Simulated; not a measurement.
# Ca31NbF64: results and run times by method

The system is a supercell of composition Ca31NbF64 with a charge of +1 per cell. A run at the HSE06 level (96 atoms, 1×1×1 shifted k mesh) finished in 40 s, on one NVIDIA GB200 GPU and 8 threads of an Arm Neoverse V2.

Cell: 96 atoms, edges of 10.843 Å, angles of 90°, 13.28 Å³ per atom. Single points with forces, populations and analysis of states, computed with an electronic-structure code. Settings: a 1×1×1 shifted k mesh; no spin polarisation; symmetry off. Each run used one NVIDIA GB200 GPU and 8 threads of an Arm Neoverse V2.
- r²SCAN (plane waves to 500 eV with PAW): 5.1 s; no gap, largest force 0.101 eV/Å
- HSE06 (plane waves to 420 eV with PAW): 40 s; gap 2.02 eV, largest force 0.005 eV/Å

No ratio is drawn from the two times, since the runs differ in settings.

The HSE06 run was launched with `dft run in.yaml --threads 8 --pin off --max-ram 118750MiB --runs-dir r --events-out ev --progress --plain --backend cuda --devices 0, --max-vram 170GiB`.

Each time is the wall time of a single run on a shared host, where other jobs can slow it. Other jobs may have used the GPU too. The program was a development build of December 2026, and later builds may differ in speed. Gaps lie between the cell's highest filled and lowest empty level on the k mesh. The 1×1×1 mesh is coarse, and a denser one would cost more. Results belong to these settings; their convergence is not shown here.
